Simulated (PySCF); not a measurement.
# What BLYP and ωB97X-D cost for C6H9FO

C6H9FO (SMILES O=CCCC1CC1F) has 17 atoms, and is taken here as neutral and with spin multiplicity 1. An NMR calculation at the ωB97X-D/pcSseg-1 level (181 basis functions) needed 35 s in PySCF, on 1 thread of an Intel Xeon Platinum 8488C (Sapphire Rapids).

Neighbour distances: C–F 1.37 Å, C–O 1.20 Å, C–C 1.49 to 1.53 Å, C–H 1.08 to 1.11 Å. NMR calculations, computed with PySCF 2.14.0 (with in-house routines). Settings: pcSseg-1 (181 functions); density fitting. Each run used 1 thread of an Intel Xeon Platinum 8488C (Sapphire Rapids).

| Method | Mean C shielding (ppm) | Mean H shielding (ppm) | HOMO–LUMO gap (eV) | Wall time | Notes |
| --- | --- | --- | --- | --- | --- |
| BLYP | 110.1 | 28.71 | 4.14 | 15 s | continuum solvent, tetrahydrofuran |
| ωB97X-D | 121.0 | 28.79 | 10.75 | 35 s | continuum solvent, dimethylsulfoxide; also field gradients |

No ratio is drawn from the two times, since the runs differ in settings.

Times are wall-clock times, each measured once on a shared host, where other jobs can slow it. Results belong to these settings; their convergence is not shown here.
